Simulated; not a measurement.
# How long does CCSD(T) take for C4H6O2?

C4H6O2 (SMILES CC1OC1C=O) has 12 atoms, and is taken here as neutral and with spin multiplicity 1. A run at the CCSD(T)/def2-SVP level (114 basis functions) took 7.8 s, on 2 threads of an AMD EPYC 9R45 (Zen 5). Every run below took under ten seconds.

Neighbour distances: C–O 1.20 to 1.41 Å, C–C 1.48 to 1.50 Å, C–H 1.10 to 1.12 Å. Single points, computed with an electronic-structure code. Each one ran with 2 threads of an AMD EPYC 9R45 (Zen 5).
- MP2 (def2-TZVPP, 270 functions; 6 frozen orbitals): 4.2 s; energy −305.87702 hartree, correlation energy −1.11768 hartree
- CCSD(T) (def2-SVP, 114 functions; 6 frozen orbitals): 7.8 s; energy −305.37811 hartree, correlation energy −0.97557 hartree

No cost ratio is given, since the runs differ in settings.

Another geometry was used too. Neighbour distances: C–O 1.20 to 1.40 Å, C–C 1.48 to 1.51 Å, C–H 1.09 to 1.11 Å. Single point, computed with an electronic-structure code. Settings: def2-SVP (114 functions); no search from other starts. r²SCAN-D4 took 1.1 s on 2 threads of an AMD EPYC 9R45 (Zen 5). Result: energy −306.02806 hartree, HOMO–LUMO gap 4.22 eV.

The CCSD(T)/def2-SVP run was launched with `dft run input.yaml --threads 2 --pin off --max-ram 5220MiB --events-out events.jsonl --progress --plain --runs-dir runs`.

Times are wall-clock times, each measured once on a host shared with other jobs, which makes it rough. The times of the program are those of a development build of December 2026. Unless noted, its times include a search for a lower state from other starts. The results hold for the settings shown, and need not be converged.
